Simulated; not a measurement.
# PtPd3 at 2 levels of theory: results, times and hardware

The system is a crystal of composition PtPd3. A run at the r²SCAN level (4 atoms, 12×12×12 k mesh) needed 71 s, on 1 thread of an Intel Xeon at 2.7 GHz. Every run below took under five minutes.

Cell: 4 atoms, space group Pm-3m, edges of 3.945 Å, angles of 90°, 15.35 Å³ per atom. Single points with forces, stress, bands on a path, DOS, Bader charges and populations, run with an electronic-structure code. Settings: a 12×12×12 k mesh; no spin polarisation. Hardware for each run: 1 thread of an Intel Xeon at 2.7 GHz.

| Method | Basis | Gap (eV) | Pressure (GPa) | Wall time | Notes |
| --- | --- | --- | --- | --- | --- |
| PBE | PAW, 420 eV | none | 0.0 | 45 s |  |
| r²SCAN | PAW, 500 eV | none | −4.8 | 71 s | also fields on a grid |

No cost ratio is given, since the runs differ in settings.

The r²SCAN run was launched with `dft run input.yaml --threads 1 --pin off --max-ram 2560MiB --backend cpu --events-out ev --progress --plain --runs-dir out`.

Times are wall-clock times, each measured once on a shared host, where other jobs can slow it. The times of the program are those of a development build of December 2026. Results belong to these settings; their convergence is not shown here.
